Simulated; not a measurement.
LiGeNH2O at 2 levels of theory: results, times and hardware

LiGeNH2O has 6 atoms, and is taken here as neutral and with spin multiplicity 1. A run at the r²SCAN-D4/def2-SVP level (79 basis functions) finished in 3.6 s, on 2 threads of an Intel Xeon at 2.5 GHz (Skylake/Cascade Lake). Every run below took under ten seconds.

Neighbour distances include: Ge–O 1.85 Å, Ge–N 1.79 Å, Li–N 1.73 Å, O–H 0.95 Å. Single points, run with an electronic-structure code. Each run used 2 threads of an Intel Xeon at 2.5 GHz (Skylake/Cascade Lake).

Method     Basis                    Energy (hartree)  HOMO–LUMO gap (eV)  Wall time  Notes
r²SCAN-D4  def2-SVP (79 functions)  −2215.30593       3.44                3.6 s      no search from other starts
HF         STO-3G (35 functions)    −2187.83436       –                   0.66 s

No ratio is drawn from the two times, since the runs differ in settings.

The r²SCAN-D4/def2-SVP run was launched with:
    dft run input.yaml --threads 2 --pin off --max-ram 4350MiB --events-out events.jsonl --progress --plain --runs-dir runs

Each time is the wall time of a single run on a host shared with other jobs, which makes it rough. The times of the program are those of a development build of December 2026. Unless noted, its times include a search for a lower state from other starts. The results hold for the settings shown, and need not be converged.
